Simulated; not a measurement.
# How long does CCSD(T) take for C4Ru?

C4Ru has 5 atoms, and is taken here as neutral and with spin multiplicity 1. A run at the CCSD(T)/def2-TZVPP level (180 basis functions) needed 98 s, on 4 threads of an Arm Neoverse V1, building on an earlier run. Every run below took under five minutes.

Neighbour distances: Ru–C 1.98 to 2.01 Å, C–C 1.36 Å. Single points, run with an electronic-structure code. Settings: no search from other starts; core potential; started from an earlier run. Each run used 4 threads of an Arm Neoverse V1.

| Method | Basis | Energy (hartree) | Correlation energy (hartree) | HOMO–LUMO gap (eV) | Dipole (D) | Wall time | Notes |
| --- | --- | --- | --- | --- | --- | --- | --- |
| BLYP-D4 | def2-TZVP (164 functions) | −247.06473 | – | 0.50 | – | 1.4 s |  |
| PBE-D4 | def2-TZVP (164 functions) | −246.96229 | – | 0.43 | 1.16 | 1.4 s | also forces |
| r²SCAN-D4 | def2-TZVP (164 functions) | −247.05663 | – | 0.73 | – | 2.9 s |  |
| LC-ωPBE | def2-TZVP (164 functions) | −246.94072 | – | 7.99 | – | 3.9 s |  |
| PBE0-D4 | def2-TZVP (164 functions) | −246.89465 | – | 2.91 | – | 2.6 s |  |
| CCSD(T) | def2-TZVPP (180 functions) | −246.58612 | −1.29180 | – | – | 98 s | 4 frozen orbitals |

No ratio to PBE-D4/def2-TZVP is drawn for the higher levels, since the runs differ in settings.

The CCSD(T)/def2-TZVPP run was launched with `dft run in.yaml --threads 4 --pin off --events-out ev --progress --plain --max-ram 4787MiB`.

Each time is the wall time of a single run on a shared host, where other jobs can slow it. The times of the program are those of a development build of December 2026. The results hold for the settings shown, and need not be converged.
